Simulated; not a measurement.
# LiCu: results and run times by method

The system is a crystal of composition LiCu. A relaxation of cell and atoms at the r²SCAN level (4 atoms, 12×12×12 k mesh) took 80 s, on 1 thread of an Arm Neoverse V2.

Starting cell: 4 atoms, space group Fd-3m, edges of 4.424 Å, angles of 60°, 15.31 Å³ per atom. Relaxation of cell and atoms, computed with an electronic-structure code. Settings: plane waves to 500 eV with PAW; a 12×12×12 k mesh; no spin polarisation. r²SCAN took 80 s on 1 thread of an Arm Neoverse V2. Result: relaxed volume 12.52 Å³/atom, no gap.

Starting cell: 4 atoms, space group Fd-3m, edges of 4.395 Å, angles of 60°, 15.01 Å³ per atom. Relaxation of cell and atoms, computed with an electronic-structure code. Settings: plane waves to 420 eV with PAW; a 12×12×12 k mesh; no spin polarisation. PBEsol took 30 s on 1 thread of an Arm Neoverse V1. Result: relaxed volume 12.30 Å³/atom, no gap.

The r²SCAN run was launched with `dft run input.yaml --threads 1 --pin off --max-ram 2560MiB --backend cpu --events-out ev --progress --plain --runs-dir out`.

Each time is the wall time of a single run on a shared host, where other jobs can slow it. The program was a development build of December 2026, and later builds may differ in speed. The results hold for the settings shown, and need not be converged.
